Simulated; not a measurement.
# How long does PBE0 take for Al2SiH4F?

Al2SiH4F has 8 atoms, and is taken here with a charge of +1 and with spin multiplicity 1. A geometry optimisation at the PBE0-D4/def2-TZVP level (166 basis functions) needed 1.8 min, on 2 threads of an Intel Xeon 6975P-C (Granite Rapids). Every run below took under five minutes.

Neighbour distances at the start: Al–Si 2.43 to 2.51 Å, Al–F 1.67 Å, Si–H 1.51 Å, Al–H 1.58 to 1.59 Å. Geometry optimisation, run with an electronic-structure code. Settings: def2-TZVP (166 functions). PBE0-D4 took 1.8 min on 2 threads of an Intel Xeon 6975P-C (Granite Rapids). Result: energy −876.02914 hartree.

Neighbour distances at the start: Al–Si 2.52 Å, Al–F 1.63 Å, Si–H 1.42 to 1.50 Å, Al–H 1.56 to 1.57 Å. Geometry optimisation, computed with an electronic-structure code. Settings: def2-SVP (88 functions). PBE-D4 took 25 s on 2 threads of an Intel Xeon 6975P-C (Granite Rapids). Result: energy −875.55908 hartree.

The PBE0-D4/def2-TZVP run was launched with `dft run in.yaml --threads 2 --pin off --events-out ev --progress --plain --max-ram 4352MiB`.

Each time is the wall time of a single run on a host shared with other jobs, which makes it rough. The program was a development build of December 2026, and later builds may differ in speed. Unless noted, its times include a search for a lower state from other starts. Results belong to these settings; their convergence is not shown here.
